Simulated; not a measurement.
# Timings for La3Ir: PBE and r²SCAN

The system is a crystal of composition La3Ir. A relaxation of cell and atoms at the r²SCAN level (16 atoms, 6×4×6 k mesh) finished in 10 min, on 4 threads of an Arm Neoverse V2.

Starting cell: 16 atoms, space group Pnma, edges of 7.390, 10.243 and 6.726 Å, angles of 90°, 31.82 Å³ per atom. Relaxations of cell and atoms, run with an electronic-structure code. Settings: a 6×4×6 k mesh; no spin polarisation. Each run used 4 threads of an Arm Neoverse V2.
- PBE (plane waves to 420 eV with PAW): 11 min; relaxed volume 31.57 Å³/atom, no gap
- r²SCAN (plane waves to 500 eV with PAW): 10 min; relaxed volume 31.53 Å³/atom, no gap

No ratio is drawn from the two times, since the runs differ in settings.

The r²SCAN run was launched with `dft run input.yaml --threads 4 --pin off --max-ram 8192MiB --backend cpu --events-out ev --progress --plain --runs-dir out`.

Times are wall-clock times, each measured once on a shared host, where other jobs can slow it. The times of the program are those of a development build of December 2026. The results hold for the settings shown, and need not be converged.
